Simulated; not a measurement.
# What PBE and PBE0-DH cost for Nb2B2

Nb2B2 has 4 atoms, and is taken here with a charge of −1 and with spin multiplicity 2. A run at the PBE0-DH/STO-3G level (64 basis functions) took 8.0 s, on 2 threads of an Arm Neoverse V2. Every run below took under a minute.

Neighbour distances: Nb–Nb 2.19 Å, Nb–B 2.10 to 2.79 Å, B–B 1.54 Å. Single points, computed with an electronic-structure code. Settings: unrestricted; no search from other starts. Hardware for each run: 2 threads of an Arm Neoverse V2.
- PBE-D4 (def2-TZVPD, 154 functions; core potential; started from an earlier run): 23 s; energy −163.47743 hartree
- r²SCAN-D4 (def2-TZVPD, 154 functions; core potential; started from an earlier run): 35 s; energy −163.50582 hartree
- PBE0-D4 (def2-TZVPD, 154 functions; core potential; started from an earlier run): 12 s; energy −163.37558 hartree
- PBE0-DH (STO-3G, 64 functions; 30 frozen orbitals): 8.0 s; energy −7483.47260 hartree

No ratio to PBE-D4/def2-TZVPD is drawn for r²SCAN-D4/def2-TZVPD, PBE0-D4/def2-TZVPD or PBE0-DH/STO-3G, because of different settings or a start from an earlier run. The highest filled level lies above zero in at least one run, where the extra charge is then held only by the finite basis. ⟨S²⟩ of the unrestricted determinant reaches 2.05, against 0.75 for a pure spin state.

The PBE0-DH/STO-3G run was launched with `dft run in.yaml --threads 2 --pin off --events-out ev --progress --plain --max-ram 4352MiB`.

Times are wall-clock times, each measured once on a host shared with other jobs, which makes it rough. The program was a development build of December 2026, and later builds may differ in speed. Results belong to these settings; their convergence is not shown here.
